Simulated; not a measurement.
# WCo10Si24 at 3 levels of theory: results, times and hardware

The system is a supercell of composition WCo10Si24. A run at the r²SCAN level (35 atoms, 3×3×2 k mesh) needed 25 s, on 8 threads of an Intel Xeon 6975P-C (Granite Rapids). Every run below took under a minute.

Cell: 35 atoms, edges of 7.581, 7.581 and 11.371 Å, angles of 60°, 13.20 Å³ per atom. Single points with forces, computed with an electronic-structure code. Settings: a 3×3×2 k mesh; no spin polarisation. Each one ran with 8 threads of an Intel Xeon 6975P-C (Granite Rapids).

| Method | Basis | Gap (eV) | Largest force (eV/Å) | Wall time |
| --- | --- | --- | --- | --- |
| LDA | PAW (an earlier set), 420 eV | none | 0.240 | 9.2 s |
| PBEsol | PAW (an earlier set), 420 eV | none | 0.141 | 10 s |
| r²SCAN | PAW (an earlier set), 500 eV | none | 0.240 | 25 s |

No ratio to LDA is drawn for r²SCAN, since the runs differ in settings.

The r²SCAN run was launched with `dft run input.yaml --threads 8 --pin off --max-ram 19783MiB --backend cpu --events-out ev --progress --plain --runs-dir out`.

Times are wall-clock times, each measured once on a host shared with other jobs, which makes it rough. The times of the program are those of a development build of December 2026. The results hold for the settings shown, and need not be converged.
